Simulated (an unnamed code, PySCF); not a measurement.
# How long does CCSD(T) take for C3H9BS?

C3H9BS (SMILES CCBSC) has 14 atoms, and is taken here as neutral and with spin multiplicity 1. A run at the CCSD(T)/def2-TZVPP level (292 basis functions) took 4.7 min in the unnamed code, on 4 threads of an Arm Neoverse V1.

Neighbour distances include: C–S 1.81 Å, B–S 1.77 Å, C–C 1.52 Å, B–C 1.57 Å. Single points, run with the unnamed code. Each run used 4 threads of an Arm Neoverse V1.

| Method | Basis | Energy (hartree) | Correlation energy (hartree) | HOMO–LUMO gap (eV) | Dipole (D) | Wall time | Notes |
| --- | --- | --- | --- | --- | --- | --- | --- |
| PBE-D4 | def2-TZVPP (292 functions) | −542.48887 | – | 4.76 | 1.95 | 3.5 s | also forces |
| r²SCAN-D4 | def2-TZVPP (292 functions) | −542.74997 | – | 5.28 | 2.00 | 6.5 s | also forces |
| PBE0-D4 | def2-TZVPP (292 functions) | −542.55282 | – | 6.82 | – | 4.1 s |  |
| ωB97M-V | def2-TZVPP (292 functions) | −542.75578 | – | 10.93 | 1.90 | 15 s | also forces |
| ωB97X-V | def2-TZVPP (292 functions) | −542.77121 | – | 11.28 | – | 10 s |  |
| B2PLYP | def2-TZVPP (292 functions) | −542.59609 | – | – | – | 8.0 s | 9 frozen orbitals |
| MP2 | def2-QZVPP (568 functions) | −542.03372 | −0.86558 | – | – | 35 s | 9 frozen orbitals |
| CCSD(T) | def2-TZVPP (292 functions) | −542.05938 | −0.90923 | – | – | 4.7 min | 9 frozen orbitals |

With matching settings and hardware, r²SCAN-D4/def2-TZVPP took about 1.9 times as long as PBE-D4/def2-TZVPP, and ωB97M-V/def2-TZVPP about 4.1 times. No ratio to PBE-D4/def2-TZVPP is drawn for the other higher levels, since the runs differ in settings.

Another geometry was used too. Neighbour distances include: C–S 1.82 Å, B–S 1.77 Å, C–C 1.53 Å, B–C 1.57 Å. NMR calculation with field gradients, computed with PySCF 2.14.0 (with in-house routines). Settings: pcSseg-2 (313 functions); density fitting; PBE0. Result: mean C shielding 166.5 ppm, mean H shielding 29.05 ppm, HOMO–LUMO gap 6.72 eV.

The CCSD(T)/def2-TZVPP run was launched with `dft run in.yaml --threads 4 --pin off --events-out ev --progress --plain --max-ram 10444MiB`.

Times are wall-clock times, each measured once on a host shared with other jobs, which makes it rough. The unnamed code was a development build of December 2026, and later builds may differ in speed. Unless noted, its times include a search for a lower state from other starts. Results belong to these settings; their convergence is not shown here.
